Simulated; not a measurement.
C7H7OP: results and run times by method

C7H7OP (SMILES C=Cc1ccc(O)cp1) has 16 atoms, and is taken here as neutral and with spin multiplicity 1. A run at the CCSD(T)/def2-SVP level (165 basis functions) needed 2.2 min, on 2 threads of an Arm Neoverse V1. Every run below took under five minutes.

Neighbour distances include: C–P 1.74 to 1.76 Å, C–O 1.35 Å, C–C 1.35 to 1.47 Å, O–H 0.97 Å. Single points, computed with an electronic-structure code. Each run used 2 threads of an Arm Neoverse V1.

Method   Basis                       Energy (hartree)  Correlation energy (hartree)  Wall time  Notes
MP2      def2-TZVPP (388 functions)  −686.34338        −1.49156                      35 s       13 frozen orbitals
CCSD(T)  def2-SVP (165 functions)    −685.67111        −1.32347                      2.2 min    13 frozen orbitals

No ratio is drawn from the two times, since the runs differ in settings.

Another geometry was used too. Neighbour distances include: C–P 1.72 to 1.76 Å, C–O 1.36 Å, C–C 1.33 to 1.46 Å, O–H 0.97 Å. Single point, run with an electronic-structure code. Settings: def2-SVP (165 functions); no search from other starts. r²SCAN-D4 took 5.7 s on 2 threads of an Arm Neoverse V1. Result: energy −686.92251 hartree, HOMO–LUMO gap 3.07 eV.

The CCSD(T)/def2-SVP run was launched with:
    dft run input.yaml --threads 2 --pin off --max-ram 5220MiB --events-out events.jsonl --progress --plain --runs-dir runs

Times are wall-clock times, each measured once on a host shared with other jobs, which makes it rough. The program was a development build of December 2026, and later builds may differ in speed. Unless noted, its times include a search for a lower state from other starts. Results belong to these settings; their convergence is not shown here.
